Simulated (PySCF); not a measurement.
# The cost of calculations on ScHOClF

The system is ScHOClF in a periodic box. A run at the G₀W₀@PBE0 level (5 atoms, 1×1×1 k mesh) needed 17 s in PySCF, on 2 threads of an Arm Neoverse V2, building on an earlier run. Every run below took under a minute.

Cell: 5 atoms, edges of 13.000, 13.000 and 12.000 Å, angles of 90°. Single points, computed with PySCF 2.14.0. Settings: Gaussian basis def2-svp (all-electron); a 1×1×1 k mesh; no spin polarisation; integrals read from an earlier run. Each run used 2 threads of an Arm Neoverse V2.

| Method | Gap (eV) | Correlation energy (eV/atom) | Wall time | Notes |
| --- | --- | --- | --- | --- |
| RPA@PBE | – | −5.954 | 26 s | 12 frozen bands; time includes a second solve with a finite-size correction |
| G₀W₀@PBE0 | 10.63 | – | 17 s | 12 frozen bands |

No ratio is drawn from the two times, because of a start from an earlier run. The 10.63 eV of G₀W₀@PBE0 is a quasiparticle gap; its starting point has 6.34 eV.

The G₀W₀@PBE0 run was launched with `OMP_NUM_THREADS=2 python -u run.py > log`.

Times are wall-clock times, each measured once on a shared host, where other jobs can slow it. Gaps lie between the cell's highest filled and lowest empty level on the k mesh. Results belong to these settings; their convergence is not shown here.
